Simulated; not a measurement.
What PBE and HSE06 cost for NaLa16O24

The system is a supercell of composition NaLa16O24 with a charge of −1 per cell. A run at the HSE06 level (41 atoms, 1×1×1 shifted k mesh) needed 1.9 min, on 8 threads of an Arm Neoverse V2, building on an earlier run. Every run below took under five minutes.

Cell: 41 atoms, edges of 7.881, 7.881 and 12.376 Å, angles of 90°, 90° and 120°, 16.24 Å³ per atom. Single points with forces, computed with an electronic-structure code. Settings: a 1×1×1 shifted k mesh; no spin polarisation. Each one ran with 8 threads of an Arm Neoverse V2.

Method  Basis                         Gap (eV)  Largest force (eV/Å)  Wall time  Notes
PBE     PAW (an earlier set), 550 eV  0.50      0.016                 9.3 s
r²SCAN  PAW (an earlier set), 500 eV  0.56      0.124                 12 s
HSE06   PAW (an earlier set), 420 eV  1.02      0.349                 1.9 min    started from an earlier run; also populations and analysis of states

No ratio to PBE is drawn for r²SCAN or HSE06, since the runs differ in settings. At one k point in this cell, the results of HSE06 may be off.

The HSE06 run was launched with:
    dft run input.yaml --threads 8 --pin off --max-ram 18841MiB --backend cpu --events-out ev --progress --plain --runs-dir out

Times are wall-clock times, each measured once on a shared host, where other jobs can slow it. The program was a development build of December 2026, and later builds may differ in speed. Gaps lie between the cell's highest filled and lowest empty level on the k mesh. The 1×1×1 mesh is coarse, and a denser one would cost more. Results belong to these settings; their convergence is not shown here.
